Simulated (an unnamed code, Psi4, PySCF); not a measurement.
# How long does CCSD(T) take for C4H8?

C4H8 (SMILES CC=CC) has 12 atoms, and is taken here as neutral and with spin multiplicity 1. A run at the CCSD(T)/cc-pVDZ level (96 basis functions) took 31 s in the unnamed code, on 1 thread of an Arm Neoverse V2.

Neighbour distances: C–C 1.33 to 1.49 Å, C–H 1.09 Å. Single points, run with the unnamed code. Hardware for each run: 1 thread of an Arm Neoverse V2.

| Method | Basis | Energy (hartree) | Correlation energy (hartree) | HOMO–LUMO gap (eV) | Wall time | Notes |
| --- | --- | --- | --- | --- | --- | --- |
| PBE | cc-pVDZ (96 functions) | −156.99623 | – | 5.59 | 7.5 s |  |
| revPBE | cc-pVDZ (96 functions) | −157.17808 | – | 5.61 | 6.6 s |  |
| r²SCAN | cc-pVDZ (96 functions) | −157.12406 | – | 6.02 | 12 s |  |
| HF | cc-pVDZ (96 functions) | −156.12359 | – | 14.41 | 3.3 s |  |
| B3LYP | cc-pVDZ (96 functions) | −157.23034 | – | 7.35 | 6.9 s |  |
| PBE0 | cc-pVDZ (96 functions) | −157.03031 | – | 7.80 | 6.9 s |  |
| ωB97M-V | cc-pVDZ (96 functions) | −157.12511 | – | 12.24 | 58 s |  |
| B2PLYP | cc-pVDZ (96 functions) | −157.03432 | – | – | 10 s | 4 frozen orbitals |
| MP2 | cc-pVDZ (96 functions) | −156.68377 | −0.56018 | – | 3.9 s | 4 frozen orbitals |
| RPA@PBE | cc-pVDZ (96 functions) | −157.03428 | −0.93799 | – | 14 s | 4 frozen orbitals |
| CCSD(T) | cc-pVDZ (96 functions) | −156.75778 | −0.63419 | – | 31 s | 4 frozen orbitals |
| CCSDT | STO-3G (28 functions) | −154.53657 | −0.29242 | – | 1.9 s | 4 frozen orbitals |
| CCSDT(Q) | STO-3G (28 functions) | −154.53710 | −0.29295 | – | 3.6 s | 4 frozen orbitals |

On like hardware and at like settings, r²SCAN/cc-pVDZ took about 1.6 times as long as PBE/cc-pVDZ, ωB97M-V/cc-pVDZ about 7.7 times and RPA@PBE/cc-pVDZ about 1.8 times. No ratio to PBE/cc-pVDZ is drawn for some of the others, because of different settings or possibly different loads on the hosts. MP2/cc-pVDZ gives 88 % of the correlation energy of CCSD(T)/cc-pVDZ.

Neighbour distances: C–C 1.33 to 1.49 Å, C–H 1.09 Å. Single points, computed with Psi4 1.11. Settings: 6-31G* (72 functions).

| Method | Energy (hartree) | Correlation energy (hartree) | HOMO–LUMO gap (eV) | Dipole (D) | Hardware | Notes |
| --- | --- | --- | --- | --- | --- | --- |
| revPBE | −157.16531 | – | 5.69 | 0.20 | 1 thread, Intel Xeon Platinum 8259CL (Cascade Lake) |  |
| TPSS | −157.24639 | – | 5.90 | 0.18 | 1 thread, Intel Xeon Platinum 8259CL (Cascade Lake) |  |
| HF | −156.10639 | – | 14.59 | 0.14 | 1 thread, Intel Xeon 6975P-C (Granite Rapids) |  |
| TPSSh | −157.23340 | – | 6.77 | 0.17 | 1 thread, Intel Xeon Platinum 8259CL (Cascade Lake) |  |
| B2PLYP | −157.00682 | – | – | – | 1 thread, Intel Xeon 6975P-C (Granite Rapids) | 4 frozen orbitals; density fitting for correlation |
| MP2 | −156.61767 | −0.51128 | – | – | 1 thread, Intel Xeon 6975P-C (Granite Rapids) | 4 frozen orbitals |
| MP3 | −156.65805 | −0.55167 | – | – | 1 thread, Intel Xeon 6975P-C (Granite Rapids) | 4 frozen orbitals |
| CCSD(T) | −156.68554 | −0.57915 | – | – | 1 thread, AMD EPYC 9R45 (Zen 5) | 4 frozen orbitals |

MP2 gives 88 % of the correlation energy of CCSD(T).

Another geometry was used too. Neighbour distances: C–C 1.32 to 1.50 Å, C–H 1.08 to 1.09 Å. Single points, run with PySCF 2.14.0. Settings: cc-pVDZ (96 functions). Each run used 1 thread of an Intel Xeon at 2.7 GHz.

| Method | Energy (hartree) | Correlation energy (hartree) | HOMO–LUMO gap (eV) | Notes |
| --- | --- | --- | --- | --- |
| PBE | −156.98799 | – | 5.15 |  |
| r²SCAN | −157.11587 | – | 5.57 |  |
| PBE0 | −157.02243 | – | 7.33 |  |
| CCSD(T) | −156.75020 | −0.63428 | – | 4 frozen orbitals |

The CCSD(T)/cc-pVDZ (unnamed code) run was launched with `dft run molecule.yaml --threads 1 --pin off --max-ram 3480MiB --events-out events.jsonl --progress --plain --runs-dir runs`.

Each time is the wall time of a single run on a host shared with other jobs, which makes it rough. The unnamed code was a development build of December 2026, and later builds may differ in speed. Unless noted, its times include a search for a lower state from other starts. Results belong to these settings; their convergence is not shown here.
